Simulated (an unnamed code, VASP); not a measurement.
# SiO2 at 4 levels of theory: results, times and hardware

The system is a crystal of composition SiO2. A run at the HSE06 level (15 atoms, 2×2×2 k mesh) finished in 42 s in the unnamed code, on one NVIDIA H100 GPU and 2 threads of an AMD EPYC 7R13 (Zen 3).

Cell: 15 atoms, space group P-4m2, edges of 6.911, 6.911 and 6.420 Å, angles of 90°, 20.44 Å³ per atom. Single points with forces, stress and bands on a path, computed with the unnamed code. Settings: no spin polarisation. Each one ran with one NVIDIA H100 GPU and 2 threads of an AMD EPYC 7R13 (Zen 3).

| Method | Basis | k mesh | Gap (eV) | Pressure (GPa) | Largest force (eV/Å) | Wall time | Notes |
| --- | --- | --- | --- | --- | --- | --- | --- |
| PBE | PAW, 420 eV | 4×4×4 | 5.62 | 3.0 | 0.394 | 8.1 s | also fields on a grid |
| r²SCAN | PAW, 500 eV | 4×4×4 | 6.42 | 0.0 | 0.002 | 13 s |  |
| HSE06 | PAW, 420 eV | 2×2×2 | 7.33 | −0.2 | 0.044 | 42 s |  |
| PBE0 | PAW, 420 eV | 2×2×2 | 8.09 | −0.2 | 0.052 | 36 s |  |

No ratio to PBE is drawn for r²SCAN, HSE06 or PBE0, since the runs differ in settings.

Starting cell: 15 atoms, space group P-4m2, edges of 6.961, 6.961 and 6.471 Å, angles of 90°, 20.90 Å³ per atom. Relaxation of cell and atoms, run with VASP 6.6.1. Settings: plane waves to 600 eV with PAW (O, Si); a 4×4×4 k mesh; no spin polarisation. Result: relaxed volume 20.44 Å³/atom, gap 6.41 eV.

Each step of the r²SCAN (VASP) run was launched with `mpirun -np 2 vasp_std > vasp.out`.

Each time is the wall time of a single run on a host shared with other jobs, which makes it rough. Other jobs may have used the GPU too. The unnamed code was a development build of December 2026, and later builds may differ in speed. Gaps are read on the k mesh, which can miss the band edges. The results hold for the settings shown, and need not be converged.
